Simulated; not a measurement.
# AlSiH3O at 6 levels of theory: results, times and hardware

AlSiH3O has 6 atoms, and is taken here as neutral and with spin multiplicity 1. A run at the CCSD(T)/def2-TZVPP level (157 basis functions) finished in 15 s, on 2 threads of an Arm Neoverse V2. Every run below took under a minute.

Neighbour distances: Al–Si 2.48 Å, Si–O 2.13 Å, Si–H 1.58 Å, O–H 0.97 to 0.98 Å. Single points, computed with an electronic-structure code. Settings: def2-TZVPP (157 functions). Hardware for each run: 2 threads of an Arm Neoverse V2.
- PBE-D4: 1.6 s; energy −608.54671 hartree
- r²SCAN-D4: 3.7 s; energy −608.80207 hartree
- B3LYP-D4: 1.9 s; energy −608.95536 hartree
- PBE0-D4: 1.9 s; energy −608.58786 hartree, HOMO–LUMO gap 2.18 eV
- ωB97M-V: 7.5 s; energy −608.83955 hartree
- CCSD(T) (11 frozen orbitals): 15 s; energy −607.88667 hartree, correlation energy −0.48786 hartree

With matching settings and hardware, r²SCAN-D4 took about 2.2 times as long as PBE-D4, ωB97M-V about 4.6 times and CCSD(T) about 9.1 times.

The CCSD(T) run was launched with `dft run in.yaml --threads 2 --pin off --events-out ev --progress --plain --max-ram 4352MiB`.

Each time is the wall time of a single run on a host shared with other jobs, which makes it rough. The program was a development build of December 2026, and later builds may differ in speed. Unless noted, its times include a search for a lower state from other starts. The results hold for the settings shown, and need not be converged.
